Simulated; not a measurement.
# Al47O71F at 2 levels of theory: results, times and hardware

The system is a supercell of composition Al47O71F with a charge of −1 per cell. A run at the HSE06 level (119 atoms, 1×1×1 shifted k mesh) needed 51 s, on one NVIDIA GB200 GPU and 8 threads of an Arm Neoverse V2.

Cell: 119 atoms, edges of 9.548, 9.548 and 13.014 Å, angles of 90°, 90° and 120°, 8.63 Å³ per atom. Single point with forces, populations and analysis of states, computed with an electronic-structure code. Settings: plane waves to 420 eV with PAW; a 1×1×1 shifted k mesh; spin-polarised; symmetry off. HSE06 took 51 s on one NVIDIA GB200 GPU and 8 threads of an Arm Neoverse V2. Result: gap 0.57 eV, largest force 0.811 eV/Å, net moment 1.00 μB.

At one k point in this cell, the results of HSE06 may be off. The forces show that the atoms are well away from equilibrium.

Starting cell: 119 atoms, edges of 9.548, 9.548 and 13.014 Å, angles of 90°, 90° and 120°, 8.63 Å³ per atom. Its atoms' positions may differ from those above. Relaxation of the atoms, computed with an electronic-structure code. Further output: populations. Settings: plane waves to 420 eV with PAW; a 1×1×1 shifted k mesh; spin-polarised; symmetry off. PBEsol took 11 s on one NVIDIA GB200 GPU and 8 threads of an Arm Neoverse V2. Result: gap 0.08 eV, net moment 1.00 μB.

The HSE06 run was launched with `dft run in.yaml --threads 8 --pin off --max-ram 118750MiB --runs-dir r --events-out ev --progress --plain --backend cuda --devices 0, --max-vram 170GiB`.

Times are wall-clock times, each measured once on a shared host, where other jobs can slow it. Other jobs may have used the GPU too. The times of the program are those of a development build of December 2026. With spin, its times can include a search for a lower state. Gaps lie between the cell's highest filled and lowest empty level on the k mesh. The 1×1×1 mesh is coarse, and a denser one would cost more. Results belong to these settings; their convergence is not shown here.
